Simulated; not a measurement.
# Timings for InBSi2H3F: HF and r²SCAN

InBSi2H3F has 8 atoms, and is taken here as neutral and with spin multiplicity 1. A run at the r²SCAN-D4/def2-SVP level (105 basis functions) finished in 3.3 s, on 2 threads of an Intel Xeon Platinum 8375C (Ice Lake). Every run below took under ten seconds.

Neighbour distances: In–F 2.14 Å, B–Si 1.79 to 1.83 Å, Si–H 1.47 to 1.50 Å. No bond of normal length joins BSi2H3 and InF, which come within 2.83 Å. Single points, computed with an electronic-structure code. Hardware for each run: 2 threads of an Intel Xeon Platinum 8375C (Ice Lake).

| Method | Basis | Energy (hartree) | HOMO–LUMO gap (eV) | Wall time | Notes |
| --- | --- | --- | --- | --- | --- |
| r²SCAN-D4 | def2-SVP (105 functions) | −895.19624 | 1.63 | 3.3 s | no search from other starts; core potential |
| HF | STO-3G (58 functions) | −6377.90758 | – | 1.3 s |  |

No cost ratio is given, since the runs differ in settings.

The r²SCAN-D4/def2-SVP run was launched with `dft run input.yaml --threads 2 --pin off --max-ram 4350MiB --events-out events.jsonl --progress --plain --runs-dir runs`.

Times are wall-clock times, each measured once on a host shared with other jobs, which makes it rough. The program was a development build of December 2026, and later builds may differ in speed. Unless noted, its times include a search for a lower state from other starts. Results belong to these settings; their convergence is not shown here.
